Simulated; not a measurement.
C3H11FSSi2 at 3 levels of theory: results, times and hardware

C3H11FSSi2 (SMILES CC(CF)[SiH2]S[SiH3]) has 18 atoms, and is taken here as neutral and with spin multiplicity 1. A run at the CCSD(T)/def2-SVP level (165 basis functions) finished in 27 s, on 2 threads of an Intel Xeon 6975P-C (Granite Rapids). Every run below took under a minute.

Neighbour distances include: Si–S 2.16 Å, Si–C 1.90 Å, C–F 1.38 Å, C–C 1.51 to 1.53 Å. Single points, computed with an electronic-structure code. Each one ran with 2 threads of an Intel Xeon 6975P-C (Granite Rapids).

Method   Basis                       Energy (hartree)  Correlation energy (hartree)  Wall time  Notes
MP2      def2-TZVPP (404 functions)  −1196.21899       −1.20193                      19 s       19 frozen orbitals
CCSD(T)  def2-SVP (165 functions)    −1195.48303       −1.06305                      27 s       19 frozen orbitals

No ratio is drawn from the two times, since the runs differ in settings.

Another geometry was used too. Neighbour distances include: Si–S 2.15 Å, Si–C 1.91 Å, C–F 1.38 Å, C–C 1.52 to 1.53 Å. Single point, computed with an electronic-structure code. Settings: def2-SVP (165 functions); no search from other starts. r²SCAN-D4 took 2.3 s on 2 threads of an Intel Xeon 6975P-C (Granite Rapids). Result: energy −1197.33254 hartree.

The CCSD(T)/def2-SVP run was launched with:
    dft run input.yaml --threads 2 --pin off --max-ram 5220MiB --events-out events.jsonl --progress --plain --runs-dir runs

Times are wall-clock times, each measured once on a shared host, where other jobs can slow it. The times of the program are those of a development build of December 2026. Unless noted, its times include a search for a lower state from other starts. The results hold for the settings shown, and need not be converged.
